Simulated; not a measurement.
# What PBE and PBE-QIDH cost for C6H21GaN2

C6H21GaN2 has 30 atoms, and is taken here with a charge of +1 and with spin multiplicity 2. A run at the PBE-QIDH/def2-TZVP level (422 basis functions) took 72 s, on 4 threads of an Arm Neoverse V2, building on an earlier run. Every run below took under five minutes.

Neighbour distances: Ga–N 2.35 Å, C–N 1.46 Å, Ga–H 1.61 Å, C–H 1.11 to 1.12 Å. Single points, run with an electronic-structure code. Settings: def2-TZVP (422 functions); unrestricted; no search from other starts. Hardware for each run: 4 threads of an Arm Neoverse V2.

| Method | Energy (hartree) | Wall time | Notes |
| --- | --- | --- | --- |
| PBE-D4 | −2274.69590 | 19 s | started from an earlier run |
| PBE0-D4 | −2274.77575 | 42 s |  |
| PBE-QIDH | −2274.33797 | 72 s | 17 frozen orbitals; started from an earlier run |

No ratio to PBE-D4 is drawn for PBE0-D4 or PBE-QIDH, because of different settings or a start from an earlier run.

The PBE-QIDH run was launched with `dft run in.yaml --threads 4 --pin off --events-out ev --progress --plain --max-ram 6963MiB`.

Each time is the wall time of a single run on a shared host, where other jobs can slow it. The times of the program are those of a development build of December 2026. The results hold for the settings shown, and need not be converged.
